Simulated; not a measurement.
# Timings for BSnSiH6Cl: HF and r²SCAN

BSnSiH6Cl has 10 atoms, and is taken here as neutral and with spin multiplicity 1. A run at the r²SCAN-D4/def2-SVP level (106 basis functions) finished in 2.2 s, on 2 threads of an AMD EPYC 7R43 (Zen 3).

Neighbour distances include: Sn–Cl 2.65 Å, B–Sn 2.49 Å, Si–Cl 2.17 Å, B–Si 1.98 Å. Single points, computed with an electronic-structure code. Each run used 2 threads of an AMD EPYC 7R43 (Zen 3).
- r²SCAN-D4 (def2-SVP, 106 functions; no search from other starts; core potential): 2.2 s; energy −992.19075 hartree, HOMO–LUMO gap 3.74 eV
- HF (STO-3G, 56 functions): 0.73 s; energy −6731.37917 hartree

No cost ratio is given, since the runs differ in settings.

The r²SCAN-D4/def2-SVP run was launched with `dft run input.yaml --threads 2 --pin off --max-ram 4350MiB --events-out events.jsonl --progress --plain --runs-dir runs`.

Each time is the wall time of a single run on a host shared with other jobs, which makes it rough. The times of the program are those of a development build of December 2026. Unless noted, its times include a search for a lower state from other starts. Results belong to these settings; their convergence is not shown here.
